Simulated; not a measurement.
# RbZn11F24: results and run times by method

The system is a supercell of composition RbZn11F24 with a charge of −1 per cell. A run at the r²SCAN level (36 atoms, 3×3×2 k mesh) took 3.2 min, on 1 thread of an Arm Neoverse V1. Every run below took under ten minutes.

Starting cell: 36 atoms, edges of 6.651, 6.651 and 9.399 Å, angles of 90°, 11.55 Å³ per atom. Relaxation of the atoms, run with an electronic-structure code. Further output: populations and field gradients. Settings: plane waves to 420 eV with PAW; a 3×3×2 k mesh; no spin polarisation. PBE took 4.9 min on 1 thread of an Arm Neoverse V1. Result: gap 2.96 eV.

Cell: 36 atoms, edges of 6.651, 6.651 and 9.399 Å, angles of 90°, 11.55 Å³ per atom. Its atoms' positions may differ from those above. Single point with forces, stress, populations, fields on a grid and field gradients, computed with an electronic-structure code. Settings: plane waves to 500 eV with PAW; a 3×3×2 k mesh; no spin polarisation. r²SCAN took 3.2 min on 1 thread of an Arm Neoverse V1. Result: gap 3.67 eV, largest force 0.337 eV/Å.

The r²SCAN run was launched with `dft run input.yaml --threads 1 --pin off --max-ram 3072MiB --backend cpu --events-out ev --progress --plain --runs-dir out`.

Times are wall-clock times, each measured once on a shared host, where other jobs can slow it. The times of the program are those of a development build of December 2026. Gaps lie between the cell's highest filled and lowest empty level on the k mesh. The results hold for the settings shown, and need not be converged.
